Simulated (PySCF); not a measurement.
# How long does PBE0 take for C6H13PS?

C6H13PS (SMILES CC1CCCC[PH]1=S) has 21 atoms, and is taken here as neutral and with spin multiplicity 1. An NMR calculation at the PBE0/pcSseg-1 level (215 basis functions) took 30 s in PySCF, on 1 thread of an Arm Neoverse V2.

Neighbour distances include: P–S 1.95 Å, C–P 1.83 to 1.84 Å, C–C 1.52 to 1.53 Å, P–H 1.43 Å. NMR calculations, run with PySCF 2.14.0 (with in-house routines). Settings: pcSseg-1 (215 functions); density fitting. Hardware for each run: 1 thread of an Arm Neoverse V2.

| Method | Mean C shielding (ppm) | Mean H shielding (ppm) | HOMO–LUMO gap (eV) | Wall time | Notes |
| --- | --- | --- | --- | --- | --- |
| PBE0 | 154.3 | 29.38 | 7.62 | 30 s | continuum solvent, dimethylsulfoxide |
| ωB97X-D | 154.3 | 29.67 | 10.56 | 40 s |  |

No cost ratio is given, since the runs differ in settings.

Times are wall-clock times, each measured once on a host shared with other jobs, which makes it rough. The results hold for the settings shown, and need not be converged.
